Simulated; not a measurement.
# AlSi2NH7: results and run times by method

AlSi2NH7 (SMILES [SiH2]=[NH+][AlH][SiH3]) has 11 atoms, and is taken here with a charge of +1 and with spin multiplicity 1. A run at the r²SCAN-D4/def2-SVP level (103 basis functions) needed 1.0 s, on 2 threads of an Intel Xeon 6975P-C (Granite Rapids). Every run below took under ten seconds.

Neighbour distances include: Al–Si 2.42 Å, Si–N 1.67 Å, Al–N 1.96 Å, Si–H 1.45 to 1.48 Å. Single points, run with an electronic-structure code. Each run used 2 threads of an Intel Xeon 6975P-C (Granite Rapids).

| Method | Basis | Energy (hartree) | HOMO–LUMO gap (eV) | Wall time | Notes |
| --- | --- | --- | --- | --- | --- |
| r²SCAN-D4 | def2-SVP (103 functions) | −879.69975 | 2.77 | 1.0 s | no search from other starts |
| HF | STO-3G (39 functions) | −867.90876 | – | 0.12 s |  |

No cost ratio is given, since the runs differ in settings.

The r²SCAN-D4/def2-SVP run was launched with `dft run input.yaml --threads 2 --pin off --max-ram 4350MiB --events-out events.jsonl --progress --plain --runs-dir runs`.

Each time is the wall time of a single run on a host shared with other jobs, which makes it rough. The times of the program are those of a development build of December 2026. Unless noted, its times include a search for a lower state from other starts. The results hold for the settings shown, and need not be converged.
